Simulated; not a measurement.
The cost of calculations on C7H12

C7H12 (SMILES C=C1CCCCC1) has 19 atoms, and is taken here as neutral and with spin multiplicity 1. A run at the CCSD(T)/def2-TZVPP level (385 basis functions) finished in 19 s, on one NVIDIA H100 GPU and 2 threads of an AMD EPYC 7R13 (Zen 3).

Neighbour distances: C–C 1.33 to 1.53 Å, C–H 1.08 to 1.10 Å. Single points, computed with an electronic-structure code. Hardware for each run: one NVIDIA H100 GPU and 2 threads of an AMD EPYC 7R13 (Zen 3).

Method     Basis                       Energy (hartree)  Correlation energy (hartree)  HOMO–LUMO gap (eV)  Dipole (D)  Wall time  Notes
LDA        def2-TZVPP (385 functions)  −271.47537        –                             5.25                –           5.5 s
revPBE-D4  def2-TZVPP (385 functions)  −274.02639        –                             5.32                –           3.8 s
B97M-V     def2-TZVPP (385 functions)  −274.07459        –                             5.77                –           7.0 s
r²SCAN-D4  def2-TZVPP (385 functions)  −273.89239        –                             5.76                0.75        5.5 s      also forces
HSE06-D4   def2-TZVPP (385 functions)  −273.71860        –                             6.60                –           7.5 s
PBE0-D4    def2-TZVPP (385 functions)  −273.73694        –                             7.38                –           11 s
ωB97X-V    def2-TZVPP (385 functions)  −273.98937        –                             11.79               –           7.0 s
B2PLYP     def2-TZVPP (385 functions)  −273.79739        –                             –                   –           6.5 s      7 frozen orbitals
MP2        def2-QZVPP (759 functions)  −273.42194        −1.25588                      –                   –           9.0 s      7 frozen orbitals
RPA@PBE    def2-TZVPP (385 functions)  −274.05288        −1.96340                      –                   –           7.0 s      7 frozen orbitals
CCSD(T)    def2-TZVPP (385 functions)  −273.45262        −1.29879                      –                   –           19 s       7 frozen orbitals

No ratio to LDA/def2-TZVPP is drawn for the higher levels, because of different settings or a GPU on a shared host.

The CCSD(T)/def2-TZVPP run was launched with:
    dft run in.yaml --threads 2 --pin off --events-out ev --progress --plain --max-ram 32768MiB --backend cuda --devices 0, --max-vram 18GiB

Each time is the wall time of a single run on a shared host, where other jobs can slow it. Other jobs may have used the GPU too. The times of the program are those of a development build of December 2026. Unless noted, its times include a search for a lower state from other starts. The results hold for the settings shown, and need not be converged.
